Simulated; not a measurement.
# C4H6O3S2: results and run times by method

C4H6O3S2 (SMILES CC=C1COS(=O)(=O)S1) has 15 atoms, and is taken here as neutral and with spin multiplicity 1. A run at the CCSD(T)/def2-SVP level (164 basis functions) took 66 s, on 4 threads of an Arm Neoverse V2.

Neighbour distances include: S–S 2.20 Å, S–O 1.45 to 1.65 Å, C–S 1.78 Å, C–O 1.43 Å. Single points, computed with an electronic-structure code. Each one ran with 4 threads of an Arm Neoverse V2.

| Method | Basis | Energy (hartree) | Correlation energy (hartree) | Wall time | Notes |
| --- | --- | --- | --- | --- | --- |
| MP2 | def2-TZVPP (385 functions) | −1176.44600 | −1.73203 | 14 s | 17 frozen orbitals |
| CCSD(T) | def2-SVP (164 functions) | −1175.39423 | −1.47628 | 66 s | 17 frozen orbitals |

No ratio is drawn from the two times, since the runs differ in settings.

Another geometry was used too. Neighbour distances include: S–S 2.07 Å, S–O 1.42 to 1.60 Å, C–S 1.77 Å, C–O 1.40 Å. Single point, computed with an electronic-structure code. Settings: def2-SVP (164 functions); no search from other starts. r²SCAN-D4 took 2.8 s on 4 threads of an Arm Neoverse V2. Result: energy −1177.20390 hartree.

The CCSD(T)/def2-SVP run was launched with `dft run input.yaml --threads 4 --pin off --max-ram 7830MiB --events-out events.jsonl --progress --plain --runs-dir runs`.

Times are wall-clock times, each measured once on a shared host, where other jobs can slow it. The program was a development build of December 2026, and later builds may differ in speed. Unless noted, its times include a search for a lower state from other starts. Results belong to these settings; their convergence is not shown here.
